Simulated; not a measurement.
# The cost of calculations on MgAlH2OI

MgAlH2OI has 6 atoms, and is taken here as neutral and with spin multiplicity 1. A run at the r²SCAN-D4/def2-SVP level (86 basis functions) took 1.4 s, on 2 threads of an Arm Neoverse V2.

Neighbour distances: Mg–I 2.61 Å, Al–O 1.61 Å, Mg–O 1.79 Å. No bond of normal length joins MgAlOI, H and H, which come within 0.82 Å. Single points, computed with an electronic-structure code. Each one ran with 2 threads of an Arm Neoverse V2.
- r²SCAN-D4 (def2-SVP, 86 functions; no search from other starts; core potential): 1.4 s; energy −816.57461 hartree
- HF (STO-3G, 52 functions): 0.28 s; energy −7361.89135 hartree

No cost ratio is given, since the runs differ in settings.

The r²SCAN-D4/def2-SVP run was launched with `dft run input.yaml --threads 2 --pin off --max-ram 4350MiB --events-out events.jsonl --progress --plain --runs-dir runs`.

Times are wall-clock times, each measured once on a host shared with other jobs, which makes it rough. The program was a development build of December 2026, and later builds may differ in speed. Unless noted, its times include a search for a lower state from other starts. The results hold for the settings shown, and need not be converged.
